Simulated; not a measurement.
# How long does CCSD(T) take for C4H6BNO?

C4H6BNO (SMILES Bc1nc(C)co1) has 13 atoms, and is taken here as neutral and with spin multiplicity 1. A run at the CCSD(T)/def2-SVP level (128 basis functions) needed 36 s, on 2 threads of an Arm Neoverse V2.

Neighbour distances include: C–O 1.34 to 1.38 Å, C–N 1.32 to 1.37 Å, C–C 1.38 to 1.49 Å, B–C 1.53 Å. Single points, computed with an electronic-structure code. Hardware for each run: 2 threads of an Arm Neoverse V2.
- MP2 (def2-TZVPP, 301 functions; 7 frozen orbitals): 14 s; energy −310.21739 hartree, correlation energy −1.17216 hartree
- CCSD(T) (def2-SVP, 128 functions; 7 frozen orbitals): 36 s; energy −309.73174 hartree, correlation energy −1.03739 hartree

No cost ratio is given, since the runs differ in settings.

Another geometry was used too. Neighbour distances include: C–O 1.33 to 1.37 Å, C–N 1.31 to 1.35 Å, C–C 1.38 to 1.48 Å, B–C 1.53 Å. Single point, computed with an electronic-structure code. Settings: def2-SVP (128 functions); no search from other starts. r²SCAN-D4 took 3.3 s on 2 threads of an Arm Neoverse V2. Result: energy −310.42349 hartree, HOMO–LUMO gap 3.63 eV.

The CCSD(T)/def2-SVP run was launched with `dft run input.yaml --threads 2 --pin off --max-ram 5220MiB --events-out events.jsonl --progress --plain --runs-dir runs`.

Times are wall-clock times, each measured once on a shared host, where other jobs can slow it. The times of the program are those of a development build of December 2026. Unless noted, its times include a search for a lower state from other starts. The results hold for the settings shown, and need not be converged.
